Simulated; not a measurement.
# How long does CCSD(T) take for C5H4Br2?

C5H4Br2 (SMILES BrC1(Br)C=CC=C1) has 11 atoms, and is taken here as neutral and with spin multiplicity 1. A run at the CCSD(T)/def2-SVP level (154 basis functions) needed 2.0 min, on 2 threads of an Arm Neoverse V2. Every run below took under five minutes.

Neighbour distances: C–Br 1.97 Å, C–C 1.35 to 1.50 Å, C–H 1.09 Å. Single points, computed with an electronic-structure code. Hardware for each run: 2 threads of an Arm Neoverse V2.

| Method | Basis | Energy (hartree) | Correlation energy (hartree) | Wall time | Notes |
| --- | --- | --- | --- | --- | --- |
| MP2 | def2-TZVPP (307 functions) | −5337.86347 | −1.34922 | 25 s | 23 frozen orbitals |
| CCSD(T) | def2-SVP (154 functions) | −5336.86529 | −1.19446 | 2.0 min | 23 frozen orbitals |

No cost ratio is given, since the runs differ in settings.

Another geometry was used too. Neighbour distances: C–Br 1.96 Å, C–C 1.34 to 1.49 Å, C–H 1.07 Å. Single point, run with an electronic-structure code. Settings: def2-SVP (154 functions); no search from other starts. r²SCAN-D4 took 4.2 s on 2 threads of an Arm Neoverse V2. Result: energy −5340.31036 hartree, HOMO–LUMO gap 3.05 eV.

The CCSD(T)/def2-SVP run was launched with `dft run input.yaml --threads 2 --pin off --max-ram 5220MiB --events-out events.jsonl --progress --plain --runs-dir runs`.

Times are wall-clock times, each measured once on a host shared with other jobs, which makes it rough. The times of the program are those of a development build of December 2026. Unless noted, its times include a search for a lower state from other starts. Results belong to these settings; their convergence is not shown here.
